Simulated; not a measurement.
# BSi2H6: results and run times by method

BSi2H6 (SMILES [BH3-][Si][SiH3]) has 9 atoms, and is taken here with a charge of −1 and with spin multiplicity 1. A run at the r²SCAN-D4/def2-SVPD level (116 basis functions) finished in 1.1 s, on 2 threads of an Intel Xeon 6975P-C (Granite Rapids). Every run below took under ten seconds.

Neighbour distances: Si–Si 2.26 Å, B–Si 2.00 Å, Si–H 1.50 to 1.51 Å, B–H 1.23 Å. Single points, run with an electronic-structure code. Each run used 2 threads of an Intel Xeon 6975P-C (Granite Rapids).
- r²SCAN-D4 (def2-SVPD, 116 functions; no search from other starts): 1.1 s; energy −607.12533 hartree, HOMO–LUMO gap 1.07 eV
- HF (STO-3G, 29 functions): 0.10 s; energy −598.86466 hartree

No cost ratio is given, since the runs differ in settings.

The r²SCAN-D4/def2-SVPD run was launched with `dft run input.yaml --threads 2 --pin off --max-ram 4350MiB --events-out events.jsonl --progress --plain --runs-dir runs`.

Each time is the wall time of a single run on a host shared with other jobs, which makes it rough. The program was a development build of December 2026, and later builds may differ in speed. Unless noted, its times include a search for a lower state from other starts. Results belong to these settings; their convergence is not shown here.
